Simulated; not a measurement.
# The cost of calculations on C2H2BLi

C2H2BLi (SMILES [LiH-][C]#C[BH]) has 6 atoms, and is taken here with a charge of −1 and with spin multiplicity 2. A run at the r²SCAN-D4/def2-SVPD level (88 basis functions) finished in 4.5 s, on 2 threads of an Intel Xeon at 2.5 GHz (Skylake/Cascade Lake). Every run below took under ten seconds.

Neighbour distances include: C–C 1.26 Å, B–C 1.41 Å, Li–C 1.98 Å, B–H 1.18 Å. Single points, computed with an electronic-structure code. Settings: unrestricted. Each one ran with 2 threads of an Intel Xeon at 2.5 GHz (Skylake/Cascade Lake).
- r²SCAN-D4 (def2-SVPD, 88 functions; no search from other starts): 4.5 s; energy −109.51587 hartree
- HF (STO-3G, 22 functions): 0.85 s; energy −107.45071 hartree

No cost ratio is given, since the runs differ in settings. The highest filled level lies above zero in at least one run, where the extra charge is then held only by the finite basis. ⟨S²⟩ of the unrestricted determinant reaches 1.07, against 0.75 for a pure spin state.

The r²SCAN-D4/def2-SVPD run was launched with `dft run input.yaml --threads 2 --pin off --max-ram 4350MiB --events-out events.jsonl --progress --plain --runs-dir runs`.

Times are wall-clock times, each measured once on a shared host, where other jobs can slow it. The program was a development build of December 2026, and later builds may differ in speed. Unless noted, its times include a search for a lower state from other starts. Results belong to these settings; their convergence is not shown here.
